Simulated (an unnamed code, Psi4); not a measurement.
CH5FGeO at 2 levels of theory: results, times and hardware

CH5FGeO has 9 atoms, and is taken here with a charge of −1 and with spin multiplicity 2. A run at the MP2/def2-SVPD level (144 basis functions) took 6.0 s in Psi4, on 1 thread of an Intel Xeon 6975P-C (Granite Rapids).

Neighbour distances include: Ge–F 1.77 Å, Ge–O 1.78 Å, Ge–C 1.92 Å, Ge–H 1.52 Å. Single point, run with Psi4 1.11. Settings: def2-SVPD (144 functions); unrestricted; density fitting; density fitting for correlation. MP2 (12 frozen orbitals) took 6.0 s on 1 thread of an Intel Xeon 6975P-C (Granite Rapids). Result: energy −2290.83172 hartree, correlation energy −0.80462 hartree.

The highest filled level lies above zero in at least one run, where the extra charge is then held only by the finite basis.

Another geometry was used too. Neighbour distances include: Ge–F 1.82 Å, Ge–O 1.94 Å, Ge–C 2.02 Å, Ge–H 1.74 Å. Single point, run with the unnamed code. Settings: def2-SVP (99 functions); unrestricted; PBE on 1 thread of an Arm Neoverse V2. Result: energy −2292.23224 hartree.

The MP2/def2-SVPD run was launched with:
    psi4 -i input.inp -o input.out -n 1

Each time is the wall time of a single run on a host shared with other jobs, which makes it rough. The results hold for the settings shown, and need not be converged.
